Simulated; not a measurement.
SrO6I2: results and run times by method

The system is a crystal of composition SrO6I2. A run at the HSE06 level (18 atoms, 2×2×2 k mesh) needed 55 s, on one NVIDIA H100 GPU and 4 threads of an AMD EPYC 7R13 (Zen 3).

Cell: 18 atoms, space group C2/c, edges of 7.222, 7.222 and 7.947 Å, angles of 120°, 120° and 67.5°, 16.98 Å³ per atom. Single points with forces, stress and bands on a path, run with an electronic-structure code. Settings: no spin polarisation. Each one ran with one NVIDIA H100 GPU and 4 threads of an AMD EPYC 7R13 (Zen 3).

Method  Basis        k mesh  Gap (eV)  Pressure (GPa)  Largest force (eV/Å)  Wall time  Notes
PBE     PAW, 420 eV  4×4×4   3.54      4.1             0.892                 7.1 s
r²SCAN  PAW, 500 eV  4×4×4   3.96      0.0             0.004                 8.5 s      also fields on a grid
HSE06   PAW, 420 eV  2×2×2   4.84      −1.2            0.663                 55 s
PBE0    PAW, 420 eV  2×2×2   5.58      −1.3            0.671                 56 s       also fields on a grid

No ratio to PBE is drawn for r²SCAN, HSE06 or PBE0, since the runs differ in settings.

Starting cell: 18 atoms, space group C2/c, edges of 7.371, 7.371 and 7.971 Å, angles of 119.8°, 119.8° and 68.4°, 17.88 Å³ per atom. Relaxation of cell and atoms, computed with an electronic-structure code. Settings: plane waves to 500 eV with PAW; a 4×4×4 k mesh; no spin polarisation. r²SCAN took 58 s on one NVIDIA H100 GPU and 4 threads of an AMD EPYC 7R13 (Zen 3). Result: relaxed volume 16.98 Å³/atom, gap 3.96 eV.

Each time is the wall time of a single run on a host shared with other jobs, which makes it rough. Other jobs may have used the GPU too. The program was a development build of December 2026, and later builds may differ in speed. Gaps are read on the k mesh, which can miss the band edges. The results hold for the settings shown, and need not be converged.
